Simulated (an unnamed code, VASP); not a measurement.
# Hg2SbP3: results and run times by method

The system is a crystal of composition Hg2SbP3. A relaxation of cell and atoms at the r²SCAN+rVV10 level (6 atoms, 10×10×10 k mesh) took 3.2 min in the unnamed code, on 2 threads of an Intel Xeon 6975P-C (Granite Rapids).

Starting cell: 6 atoms, space group Immm, edges of 8.661 Å, angles of 161.8°, 143.2° and 41.4°, 20.20 Å³ per atom. Relaxation of cell and atoms, run with the unnamed code. Settings: plane waves to 500 eV with PAW; a 10×10×10 k mesh; no spin polarisation. r²SCAN+rVV10 took 3.2 min on 2 threads of an Intel Xeon 6975P-C (Granite Rapids). Result: relaxed volume 20.38 Å³/atom, no gap.

The cell is the same as at the start above. Single point with forces, stress and fields on a grid, run with VASP 6.6.1. Settings: plane waves to 500 eV with PAW (Hg, P, Sb); a 6×6×6 k mesh; no spin polarisation; PBEsol. Result: no gap, pressure 0.5 GPa, largest force 0.015 eV/Å.

The r²SCAN+rVV10 run was launched with `dft run input.yaml --threads 2 --pin off --max-ram 2211MiB --backend cpu --events-out ev --progress --plain --runs-dir out`.

Times are wall-clock times, each measured once on a host shared with other jobs, which makes it rough. The unnamed code was a development build of December 2026, and later builds may differ in speed. Results belong to these settings; their convergence is not shown here.
